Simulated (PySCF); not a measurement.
# The cost of calculations on CH2LrO

CH2LrO has 5 atoms, and is taken here with a charge of +3 and with spin multiplicity 1. A run at the r²SCAN level (125 basis functions) needed 12 s in PySCF, on 2 threads of an Arm Neoverse V1, building on an earlier run. Every run below took under a minute.

Neighbour distances: Lr–O 2.03 Å, C–O 1.27 Å, C–H 1.11 Å. Single points with forces, computed with PySCF 2.14.0. Settings: Lr Stuttgart RSC 1997 with ECP60, O def2-SVP, C def2-SVP, H def2-SVP (125 functions); density fitting; started from an earlier run. Each run used 2 threads of an Arm Neoverse V1.

| Method | Energy (hartree) | HOMO–LUMO gap (eV) | Wall time |
| --- | --- | --- | --- |
| TPSS | −1121.87985 | 3.01 | 13 s |
| r²SCAN | −1121.23087 | 3.56 | 12 s |

No ratio is drawn from the two times, because of a start from an earlier run.

The r²SCAN run was launched with `OMP_NUM_THREADS=2 python run.py`.

Times are wall-clock times, each measured once on a shared host, where other jobs can slow it. The results hold for the settings shown, and need not be converged.
